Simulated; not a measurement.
# The cost of calculations on C2H5BGa

C2H5BGa has 9 atoms, and is taken here with a charge of +1 and with spin multiplicity 1. A run at the r²SCAN-D4/def2-SVP level (99 basis functions) finished in 1.6 s, on 2 threads of an Arm Neoverse V1. Every run below took under ten seconds.

Neighbour distances: B–C 1.41 to 1.51 Å, C–H 1.09 Å. No bond of normal length joins C2H5B and Ga, which come within 2.52 Å. Single points, run with an electronic-structure code. Each one ran with 2 threads of an Arm Neoverse V1.

| Method | Basis | Energy (hartree) | Wall time | Notes |
| --- | --- | --- | --- | --- |
| r²SCAN-D4 | def2-SVP (99 functions) | −2028.25252 | 1.6 s | no search from other starts |
| HF | STO-3G (38 functions) | −2002.70373 | 0.66 s |  |

No ratio is drawn from the two times, since the runs differ in settings.

The r²SCAN-D4/def2-SVP run was launched with `dft run input.yaml --threads 2 --pin off --max-ram 4350MiB --events-out events.jsonl --progress --plain --runs-dir runs`.

Times are wall-clock times, each measured once on a host shared with other jobs, which makes it rough. The program was a development build of December 2026, and later builds may differ in speed. Unless noted, its times include a search for a lower state from other starts. The results hold for the settings shown, and need not be converged.
